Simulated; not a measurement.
# The cost of calculations on ZrH4SeO3

ZrH4SeO3 has 9 atoms, and is taken here as neutral and with spin multiplicity 3, which need not be its ground state. A run at the r²SCAN-D4/def2-SVP level (125 basis functions) took 10 s, on 2 threads of an Arm Neoverse V2.

Neighbour distances: Zr–Se 2.78 Å, Zr–O 1.89 to 1.94 Å, Zr–H 1.80 Å, O–H 0.96 to 0.97 Å. Single points, computed with an electronic-structure code. Settings: unrestricted. Each run used 2 threads of an Arm Neoverse V2.
- r²SCAN-D4 (def2-SVP, 125 functions; no search from other starts; core potential): 10 s; energy −2676.22781 hartree
- HF (STO-3G, 64 functions): 5.4 s; energy −6100.81562 hartree

No ratio is drawn from the two times, since the runs differ in settings.

The r²SCAN-D4/def2-SVP run was launched with `dft run input.yaml --threads 2 --pin off --max-ram 5220MiB --events-out events.jsonl --progress --plain --runs-dir runs`.

Each time is the wall time of a single run on a shared host, where other jobs can slow it. The times of the program are those of a development build of December 2026. Unless noted, its times include a search for a lower state from other starts. The results hold for the settings shown, and need not be converged.
